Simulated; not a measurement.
C3H7NO: results and run times by method

C3H7NO has 12 atoms, and is taken here with a charge of +1 and with spin multiplicity 2. A run at the RPA@r²SCAN/def2-mTZVP level (121 basis functions) finished in 7.0 s, on 4 threads of an Arm Neoverse N1. Every run below took under ten seconds.

Neighbour distances include: C–O 1.35 to 1.41 Å, C–N 1.38 Å, C–C 1.34 Å, N–H 1.01 Å. Single points, run with an electronic-structure code. Settings: restricted open-shell. Each run used 4 threads of an Arm Neoverse N1.

Method      Basis                        Energy (hartree)  Correlation energy (hartree)  Wall time  Notes
LC-ωPBE     aug-cc-pVDZ (178 functions)  −248.05547        –                             8.0 s      also forces
RPA@r²SCAN  def2-mTZVP (121 functions)   −247.86757        −1.13732                      7.0 s      5 frozen orbitals; density fitting

No cost ratio is given, since the runs differ in settings.

The RPA@r²SCAN/def2-mTZVP run was launched with:
    dft run in.yaml --threads 4 --pin off --events-out ev --progress --plain --max-ram 10444MiB

Each time is the wall time of a single run on a host shared with other jobs, which makes it rough. The program was a development build of December 2026, and later builds may differ in speed. Unless noted, its times include a search for a lower state from other starts. Results belong to these settings; their convergence is not shown here.
